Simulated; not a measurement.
The cost of calculations on AlSiN2H

AlSiN2H has 5 atoms, and is taken here as neutral and with spin multiplicity 1. A run at the CCSD(T)/def2-TZVPP level (160 basis functions) took 69 s, on 1 thread of an AMD EPYC (Zen 3). Every run below took under five minutes.

Neighbour distances: Si–N 1.58 Å, Al–N 1.64 to 1.76 Å, N–H 1.01 Å. Single points, computed with an electronic-structure code. Hardware for each run: 1 thread of an AMD EPYC (Zen 3).

Method   Basis                       Energy (hartree)  Correlation energy (hartree)  HOMO–LUMO gap (eV)  Dipole (D)  Wall time  Notes
PBE0     def2-TZVPD (169 functions)  −641.70170        –                             3.75                5.04        16 s       also forces
CCSD(T)  def2-TZVPP (160 functions)  −640.98229        −0.61627                      –                   –           69 s       12 frozen orbitals

No cost ratio is given, since the runs differ in settings.

Another geometry was used too. Neighbour distances: Si–N 1.62 Å, Al–N 1.70 to 1.78 Å, N–H 1.02 Å. Single point, computed with an electronic-structure code. Settings: def2-SVP (69 functions); no search from other starts. r²SCAN-D4 took 3.9 s on 1 thread of an AMD EPYC (Zen 3). Result: energy −641.62901 hartree.

The CCSD(T)/def2-TZVPP run was launched with:
    dft run input.yaml --threads 1 --pin off --max-ram 2610MiB --events-out events.jsonl --progress --plain --runs-dir runs

Each time is the wall time of a single run on a shared host, where other jobs can slow it. The times of the program are those of a development build of December 2026. Unless noted, its times include a search for a lower state from other starts. Results belong to these settings; their convergence is not shown here.
